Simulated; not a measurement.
# CH6FOSi: results and run times by method

CH6FOSi (SMILES [OH2+]C[SiH2]F) has 10 atoms, and is taken here with a charge of +1 and with spin multiplicity 1. A run at the CCSD(T)/def2-SVP level (90 basis functions) took 18 s, on 1 thread of an Intel Xeon at 2.5 GHz (Skylake/Cascade Lake). Every run below took under a minute.

Neighbour distances include: Si–F 1.66 Å, Si–C 1.94 Å, C–O 1.51 Å, Si–H 1.47 Å. Single points, computed with an electronic-structure code. Each run used 1 thread of an Intel Xeon at 2.5 GHz (Skylake/Cascade Lake).
- MP2 (def2-TZVPP, 219 functions; 8 frozen orbitals): 20 s; energy −505.26128 hartree, correlation energy −0.78439 hartree
- CCSD(T) (def2-SVP, 90 functions; 8 frozen orbitals): 18 s; energy −504.77014 hartree, correlation energy −0.66656 hartree

No ratio is drawn from the two times, since the runs differ in settings.

Another geometry was used too. Neighbour distances include: Si–F 1.63 Å, Si–C 1.97 Å, C–O 1.48 Å, Si–H 1.44 to 1.45 Å. Single point, run with an electronic-structure code. Settings: def2-SVP (90 functions); no search from other starts. r²SCAN-D4 took 3.6 s on 1 thread of an Intel Xeon at 2.5 GHz (Skylake/Cascade Lake). Result: energy −505.62123 hartree.

The CCSD(T)/def2-SVP run was launched with `dft run input.yaml --threads 1 --pin off --max-ram 2610MiB --events-out events.jsonl --progress --plain --runs-dir runs`.

Times are wall-clock times, each measured once on a host shared with other jobs, which makes it rough. The times of the program are those of a development build of December 2026. Unless noted, its times include a search for a lower state from other starts. The results hold for the settings shown, and need not be converged.
